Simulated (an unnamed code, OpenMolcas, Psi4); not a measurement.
# The cost of calculations on GeSiH5

GeSiH5 has 7 atoms, and is taken here as neutral and with spin multiplicity 2. A run at the CCSD(T)/def2-TZVPP level (160 basis functions) needed 7.0 s in the unnamed code, on one NVIDIA H100 GPU and 2 threads of an AMD EPYC 7R13 (Zen 3).

Neighbour distances: Ge–Si 2.37 Å, Ge–H 1.54 Å, Si–H 1.49 Å. Single points, run with the unnamed code. Each one ran with 1 thread of an AMD EPYC 7B13 (Zen 3).

| Method | Basis | Energy (hartree) | Correlation energy (hartree) | Dipole (D) | Wall time | Notes |
| --- | --- | --- | --- | --- | --- | --- |
| PBE | cc-pVDZ (70 functions) | −2368.92657 | – | – | 2.0 s | unrestricted |
| r²SCAN | cc-pVDZ (70 functions) | −2369.36703 | – | 0.05 | 6.0 s | unrestricted; also forces |
| HF | cc-pVDZ (70 functions) | −2367.13024 | – | – | 1.3 s | unrestricted |
| B3LYP | cc-pVDZ (70 functions) | −2369.47695 | – | – | 3.1 s | unrestricted |
| r²SCAN0 | cc-pVDZ (70 functions) | −2369.34833 | – | – | 6.0 s | unrestricted |
| r²SCANh | cc-pVDZ (70 functions) | −2369.35927 | – | – | 5.5 s | unrestricted |
| B2PLYP | cc-pVDZ (70 functions) | −2368.84673 | – | – | 3.4 s | 19 frozen orbitals; unrestricted |
| RPA@PBE | cc-pVDZ (70 functions) | −2367.49993 | −0.40193 | – | 2.6 s | 19 frozen orbitals; unrestricted |
| SC-NEVPT2(9,9) | cc-pVDZ (70 functions) | −2367.31766 | – | – | 15 s | frozen core; restricted open-shell |
| CCSD(T) | cc-pVDZ (70 functions) | −2367.37015 | −0.23991 | – | 11 s | 19 frozen orbitals; unrestricted; also forces |
| CCSDT(Q) | cc-pVDZ (70 functions) | −2367.37154 | −0.24129 | – | 88 s | 19 frozen orbitals; unrestricted |
| CCSDTQ | STO-3G (32 functions) | −2340.33063 | −0.10156 | – | 50 s | 19 frozen orbitals; restricted open-shell |

No ratio to PBE/cc-pVDZ is drawn for the higher levels, because of different settings or searches for a lower state. CCSDT(Q)/cc-pVDZ lies 1.39 millihartree below CCSD(T)/cc-pVDZ.

Neighbour distances: Ge–Si 2.37 Å, Ge–H 1.54 Å, Si–H 1.49 Å. Single points, computed with the unnamed code. Settings: unrestricted.

| Method | Basis | Energy (hartree) | Correlation energy (hartree) | Wall time | Hardware | Notes |
| --- | --- | --- | --- | --- | --- | --- |
| LDA | def2-TZVPP (160 functions) | −2365.07568 | – | 1.3 s | 2 threads, AMD EPYC 7R13 (Zen 3) |  |
| ωB97M-V | def2-QZVPP (309 functions) | −2369.34243 | – | 6.5 s | 1 × NVIDIA H100 + 2 threads, AMD EPYC 7R13 (Zen 3) |  |
| CCSD(T) | def2-TZVPP (160 functions) | −2367.59953 | −0.42458 | 7.0 s | 1 × NVIDIA H100 + 2 threads, AMD EPYC 7R13 (Zen 3) | 14 frozen orbitals |

No ratio to LDA/def2-TZVPP is drawn for ωB97M-V/def2-QZVPP or CCSD(T)/def2-TZVPP, since the runs differ in hardware and settings.

Neighbour distances: Ge–Si 2.37 Å, Ge–H 1.54 Å, Si–H 1.49 Å. Single points, computed with Psi4 1.11. Settings: unrestricted.

| Method | Basis | Energy (hartree) | Correlation energy (hartree) | Dipole (D) | Hardware | Notes |
| --- | --- | --- | --- | --- | --- | --- |
| ωB97M-V | aug-cc-pVDZ (108 functions) | −2369.24598 | – | 0.03 | 1 thread, AMD EPYC 9R45 (Zen 5) |  |
| MP2 | def2-TZVP (115 functions) | −2367.53139 | −0.35737 | – | 1 thread, Intel Xeon at 2.5 GHz (Skylake/Cascade Lake) | 14 frozen orbitals; density fitting; density fitting for correlation |

The geometry is the same as just above. Single points, run with OpenMolcas 26.06. Settings: aug-cc-pVDZ (108 functions); unrestricted. Hardware for each run: 1 thread of an Arm Neoverse V1.

| Method | Energy (hartree) | Dipole (D) | Notes |
| --- | --- | --- | --- |
| PBE | −2368.92929 | 0.08 | also forces |
| r²SCAN | −2369.36871 | 0.04 |  |
| HF | −2367.13223 | 0.03 | also forces |
| B3LYP | −2369.47968 | 0.02 | also forces |

At the same numerical settings on the same kind of machine, B3LYP took about as long as PBE. No ratio to PBE is drawn for r²SCAN, since the runs differ in settings.

The CCSD(T)/def2-TZVPP run was launched with `dft run in.yaml --threads 2 --pin off --events-out ev --progress --plain --max-ram 22528MiB --backend cuda --devices 0, --max-vram 18GiB`.

Each time is the wall time of a single run on a shared host, where other jobs can slow it. Other jobs may have used the GPU too. The times of the unnamed code are those of a development build of December 2026. Unless noted, its times include a search for a lower state from other starts. Results belong to these settings; their convergence is not shown here.
